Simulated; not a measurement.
# PN2H at 10 levels of theory: results, times and hardware

PN2H has 4 atoms, and is taken here as neutral and with spin multiplicity 3, which need not be its ground state. A run at the CCSD(T)/def2-QZVPP level (214 basis functions) finished in 5.9 min, on 4 threads of an Arm Neoverse V2. Every run below took under ten minutes.

Neighbour distances: P–N 1.49 to 1.53 Å, N–H 1.01 Å. Single points, computed with an electronic-structure code. Settings: unrestricted.

| Method | Basis | Energy (hartree) | Correlation energy (hartree) | Wall time | Hardware | Notes |
| --- | --- | --- | --- | --- | --- | --- |
| BLYP | def2-QZVPP (214 functions) | −451.33118 | – | 18 s | 1 thread, Arm Neoverse V2 |  |
| PBE | def2-QZVPP (214 functions) | −451.06412 | – | 18 s | 1 thread, Arm Neoverse V2 |  |
| B97M-V | def2-QZVPP (214 functions) | −451.22547 | – | 49 s | 1 thread, Arm Neoverse V2 |  |
| r²SCAN | def2-QZVPP (214 functions) | −451.25413 | – | 30 s | 1 thread, Arm Neoverse V2 |  |
| HF | def2-QZVPP (214 functions) | −450.09664 | – | 32 s | 1 thread, Arm Neoverse V2 |  |
| B3LYP | def2-QZVPP (214 functions) | −451.35380 | – | 19 s | 1 thread, Arm Neoverse V2 |  |
| PBE0 | def2-QZVPP (214 functions) | −451.07431 | – | 20 s | 1 thread, Arm Neoverse V2 |  |
| ωB97M-V | def2-QZVPP (214 functions) | −451.27597 | – | 60 s | 1 thread, Arm Neoverse V2 |  |
| B2PLYP | def2-QZVPP (214 functions) | −451.13930 | – | 31 s | 1 thread, Arm Neoverse V2 | 7 frozen orbitals |
| CCSD(T) | def2-TZVPP (118 functions) | −450.63915 | −0.55988 | 13 s | 1 × NVIDIA H100 + 2 threads, AMD EPYC 7R13 (Zen 3) | 7 frozen orbitals |
| CCSD(T) | def2-QZVPP (214 functions) | −450.69290 | −0.59625 | 5.9 min | 4 threads, Arm Neoverse V2 | 7 frozen orbitals |

No ratio to PBE/def2-QZVPP is drawn for the higher levels, because of different hardware or settings or searches for a lower state. ⟨S²⟩ of the unrestricted determinant reaches 2.17, against 2.00 for a pure spin state. The T1 diagnostic reaches 0.051, so coupled cluster is less dependable here than usual.

The CCSD(T)/def2-QZVPP run was launched with `dft run in.yaml --threads 4 --pin off --events-out ev --progress --plain --max-ram 9574MiB`.

Times are wall-clock times, each measured once on a shared host, where other jobs can slow it. Other jobs may have used the GPU too. The times of the program are those of a development build of December 2026. Unless noted, its times include a search for a lower state from other starts. Results belong to these settings; their convergence is not shown here.
